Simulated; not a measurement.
Timings for Sn24H40O: PBE, PBE0 and more

Sn24H40O has 65 atoms, and is taken here with a charge of −1 and with spin multiplicity 2. A run at the PBE0-D4/def2-TZVP level (1471 basis functions) finished in 44 s, on one NVIDIA H100 GPU and 11 threads of an AMD EPYC 7R13 (Zen 3). Every run below took under a minute.

Neighbour distances: Sn–Sn 2.81 to 2.90 Å, Sn–O 2.16 to 2.19 Å, Sn–H 1.73 to 1.79 Å, O–H 1.00 Å. Single points, computed with an electronic-structure code. Settings: def2-TZVP (1471 functions); unrestricted; no search from other starts; density fitting; core potential. Each one ran with one NVIDIA H100 GPU and 11 threads of an AMD EPYC 7R13 (Zen 3).

Method     Energy (hartree)  Wall time  Notes
PBE-D4     −5242.89342       17 s       started from an earlier run
r²SCAN-D4  −5244.91804       20 s       started from an earlier run
PBE0-D4    −5243.14896       44 s

No ratio to PBE-D4 is drawn for r²SCAN-D4 or PBE0-D4, because of different settings or a start from an earlier run.

The PBE0-D4 run was launched with:
    dft run in.yaml --threads 11 --pin off --events-out ev --progress --plain --max-ram 110592MiB --backend cuda --devices 0, --max-vram 75GiB

Each time is the wall time of a single run on a host shared with other jobs, which makes it rough. The program was a development build of December 2026, and later builds may differ in speed. The results hold for the settings shown, and need not be converged.
